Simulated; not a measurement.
# Timings for C3H5NO: LDA, revPBE0 and more

C3H5NO has 10 atoms, and is taken here with a charge of +1 and with spin multiplicity 2. A run at the revPBE0-D4/cc-pVTZ-DK level (220 basis functions) needed 20 s, on 2 threads of an Arm Neoverse V1. Every run below took under a minute.

Neighbour distances include: C–O 1.37 to 1.45 Å, C–N 1.25 Å, C–C 1.50 to 1.53 Å, N–H 1.02 Å. Single points with forces, computed with an electronic-structure code. Each run used 2 threads of an Arm Neoverse V1.

| Method | Basis | Energy (hartree) | Wall time | Notes |
| --- | --- | --- | --- | --- |
| LDA | def2-mTZVPP (130 functions) | −244.92673 | 4.5 s | restricted open-shell |
| revPBE0-D4 | cc-pVTZ-DK (220 functions) | −247.01935 | 20 s | unrestricted |
| r²SCAN0 | 6-31++G** (120 functions) | −246.74152 | 17 s | unrestricted |

No ratio to LDA/def2-mTZVPP is drawn for revPBE0-D4/cc-pVTZ-DK or r²SCAN0/6-31++G**, since the runs differ in settings.

The revPBE0-D4/cc-pVTZ-DK run was launched with `dft run in.yaml --threads 2 --pin off --events-out ev --progress --plain --max-ram 4352MiB`.

Each time is the wall time of a single run on a host shared with other jobs, which makes it rough. The times of the program are those of a development build of December 2026. Unless noted, its times include a search for a lower state from other starts. The results hold for the settings shown, and need not be converged.
